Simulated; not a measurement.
# How long does r²SCAN take for TiCd3?

The system is a crystal of composition TiCd3. A relaxation of cell and atoms at the r²SCAN level (8 atoms, 6×6×8 k mesh) finished in 2.7 min, on 1 thread of an Intel Xeon Platinum 8488C (Sapphire Rapids). Every run below took under five minutes.

Starting cell: 8 atoms, space group P6_3/mmc, edges of 6.203, 6.203 and 4.832 Å, angles of 90°, 90° and 120°, 20.13 Å³ per atom. Relaxations of cell and atoms, computed with an electronic-structure code. Settings: a 6×6×8 k mesh; no spin polarisation.

| Method | Basis | Relaxed volume (Å³/atom) | Gap (eV) | Wall time | Hardware |
| --- | --- | --- | --- | --- | --- |
| PBE | PAW, 420 eV | 20.02 | none | 1.9 min | 1 thread, Arm Neoverse V1 |
| r²SCAN | PAW, 500 eV | 19.43 | none | 2.7 min | 1 thread, Intel Xeon Platinum 8488C (Sapphire Rapids) |

No cost ratio is given, since the runs differ in hardware and settings.

The r²SCAN run was launched with `dft run input.yaml --threads 1 --pin off --max-ram 3072MiB --backend cpu --events-out ev --progress --plain --runs-dir out`.

Times are wall-clock times, each measured once on a shared host, where other jobs can slow it. The program was a development build of December 2026, and later builds may differ in speed. The results hold for the settings shown, and need not be converged.
